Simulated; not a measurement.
# C2H6Al2 at 3 levels of theory: results, times and hardware

C2H6Al2 (SMILES [AlH2][CH]=[CH][AlH2]) has 10 atoms, and is taken here as neutral and with spin multiplicity 1. A geometry optimisation at the r²SCANh-D4/def2-SVP level (94 basis functions) needed 24 s, on 2 threads of an Arm Neoverse V1. Every run below took under a minute.

Neighbour distances: Al–C 1.98 Å, C–C 1.36 Å, Al–H 1.55 Å, C–H 1.11 Å. Single points, computed with an electronic-structure code. Each one ran with 1 thread of an AMD EPYC (Zen 3).
- r²SCAN-D4 (def2-SVP, 94 functions; no search from other starts): 6.6 s; energy −564.28657 hartree
- HF (STO-3G, 34 functions): 0.81 s; energy −556.26627 hartree

No ratio is drawn from the two times, since the runs differ in settings.

Neighbour distances at the start: Al–C 1.98 Å, C–C 1.36 Å, Al–H 1.55 Å, C–H 1.10 Å. Geometry optimisation, run with an electronic-structure code. Settings: def2-SVP (94 functions). r²SCANh-D4 took 24 s on 2 threads of an Arm Neoverse V1. Result: energy −564.28830 hartree.

The r²SCANh-D4/def2-SVP run was launched with `dft run input.yaml --threads 2 --pin off --max-ram 3072MiB --backend cpu --events-out ev --progress --plain --runs-dir out`.

Each time is the wall time of a single run on a shared host, where other jobs can slow it. The program was a development build of December 2026, and later builds may differ in speed. Unless noted, its times include a search for a lower state from other starts. Results belong to these settings; their convergence is not shown here.
